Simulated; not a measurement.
# What HF and r²SCAN cost for GaSiNH2O

GaSiNH2O has 6 atoms, and is taken here as neutral and with spin multiplicity 1. A run at the r²SCAN-D4/def2-SVP level (88 basis functions) finished in 1.6 s, on 2 threads of an Arm Neoverse V2.

Neighbour distances include: Ga–Si 2.88 Å, Ga–O 1.76 Å, Si–N 1.59 Å, O–H 0.95 Å. Single points, run with an electronic-structure code. Each one ran with 2 threads of an Arm Neoverse V2.
- r²SCAN-D4 (def2-SVP, 88 functions; no search from other starts): 1.6 s; energy −2344.97368 hartree, HOMO–LUMO gap 3.48 eV
- HF (STO-3G, 39 functions): 0.82 s; energy −2315.09622 hartree

No cost ratio is given, since the runs differ in settings.

The r²SCAN-D4/def2-SVP run was launched with `dft run input.yaml --threads 2 --pin off --max-ram 4350MiB --events-out events.jsonl --progress --plain --runs-dir runs`.

Times are wall-clock times, each measured once on a host shared with other jobs, which makes it rough. The times of the program are those of a development build of December 2026. Unless noted, its times include a search for a lower state from other starts. The results hold for the settings shown, and need not be converged.
